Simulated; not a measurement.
# C2H10OSi: results and run times by method

C2H10OSi has 14 atoms, and is taken here as neutral and with spin multiplicity 1. A run at the CCSD(T)/def2-TZVPP level (275 basis functions) needed 1.7 min, on 8 threads of an Arm Neoverse V1.

Neighbour distances include: Si–O 1.90 Å, Si–C 2.20 Å, C–C 1.52 Å, Si–H 1.48 to 1.50 Å. The geometry comes from a search for a transition state. Single points, run with an electronic-structure code. Hardware for each run: 8 threads of an Arm Neoverse V1.

| Method | Basis | Energy (hartree) | Correlation energy (hartree) | HOMO–LUMO gap (eV) | Wall time | Notes |
| --- | --- | --- | --- | --- | --- | --- |
| BLYP-D4 | def2-TZVPP (275 functions) | −446.88466 | – | – | 1.3 s |  |
| PBE-D4 | def2-TZVPP (275 functions) | −446.60058 | – | – | 1.3 s |  |
| B97M-V | def2-TZVPP (275 functions) | −446.84446 | – | – | 5.5 s |  |
| r²SCAN-D4 | def2-TZVPP (275 functions) | −446.82966 | – | – | 2.6 s |  |
| HF | STO-3G (34 functions) | −439.89916 | – | – | 0.10 s |  |
| B3LYP-D4 | def2-TZVPP (275 functions) | −446.98967 | – | – | 1.5 s |  |
| PBE0-D4 | def2-TZVPP (275 functions) | −446.64388 | – | 7.29 | 1.8 s |  |
| ωB97M-V | def2-TZVPP (275 functions) | −446.82907 | – | – | 4.8 s |  |
| B2PLYP | def2-TZVPP (275 functions) | −446.68479 | – | – | 3.2 s | 8 frozen orbitals |
| MP2 | def2-QZVPP (541 functions) | −446.17813 | −0.84076 | – | 16 s | 8 frozen orbitals |
| RPA@PBE | def2-TZVPP (275 functions) | −446.60282 | −1.33514 | – | 3.4 s | 8 frozen orbitals |
| CCSD(T) | def2-TZVPP (275 functions) | −446.18627 | −0.86588 | – | 1.7 min | 8 frozen orbitals |

On like hardware and at like settings, B2PLYP/def2-TZVPP took about 2.4 times as long as PBE-D4/def2-TZVPP, RPA@PBE/def2-TZVPP about 2.6 times and CCSD(T)/def2-TZVPP about 77 times. No ratio to PBE-D4/def2-TZVPP is drawn for MP2/def2-QZVPP, since the runs differ in settings.

The CCSD(T)/def2-TZVPP run was launched with `dft run in.yaml --threads 8 --pin off --events-out ev --progress --plain --max-ram 19148MiB`.

Each time is the wall time of a single run on a shared host, where other jobs can slow it. The program was a development build of December 2026, and later builds may differ in speed. Unless noted, its times include a search for a lower state from other starts. The results hold for the settings shown, and need not be converged.
